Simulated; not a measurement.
Timings for AlH2S2Cl: PBE, CCSD(T) and more

AlH2S2Cl (SMILES [SH][Al]([SH])[Cl]) has 6 atoms, and is taken here as neutral and with spin multiplicity 3, which need not be its ground state. A run at the CCSD(T)/cc-pVDZ level (82 basis functions) needed 1.9 min, on 1 thread of an Intel Xeon Platinum 8259CL (Cascade Lake). Every run below took under ten minutes.

Neighbour distances: Al–Cl 2.09 Å, Al–S 2.17 Å, S–H 1.34 to 1.35 Å. Single points, run with an electronic-structure code. Settings: cc-pVDZ (82 functions); unrestricted. Each run used 1 thread of an Intel Xeon Platinum 8259CL (Cascade Lake).

Method   Energy (hartree)  Correlation energy (hartree)  Wall time  Notes
PBE      −1499.52343       –                             63 s
revPBE   −1499.90962       –                             64 s
r²SCAN   −1500.08429       –                             2.3 min
HF       −1497.62090       –                             56 s
B3LYP    −1500.25083       –                             87 s
PBE0     −1499.64425       –                             70 s
ωB97M-V  −1500.08483       –                             5.1 min
B2PLYP   −1499.62771       –                             54 s       20 frozen orbitals
MP2      −1498.05352       −0.43262                      45 s       20 frozen orbitals
RPA@PBE  −1498.37478       −0.80994                      86 s       20 frozen orbitals
CCSD(T)  −1498.12058       −0.49968                      1.9 min    20 frozen orbitals

No ratio to PBE is drawn for the higher levels, because of different settings or searches for a lower state. MP2 gives 87 % of the correlation energy of CCSD(T). The T1 diagnostic reaches 0.046, so coupled cluster is less dependable here than usual.

The CCSD(T) run was launched with:
    dft run run.yaml --threads 1 --pin off --max-ram 2610MiB --events-out events.jsonl --progress --plain --runs-dir runs

Times are wall-clock times, each measured once on a host shared with other jobs, which makes it rough. The program was a development build of December 2026, and later builds may differ in speed. Unless noted, its times include a search for a lower state from other starts. The results hold for the settings shown, and need not be converged.
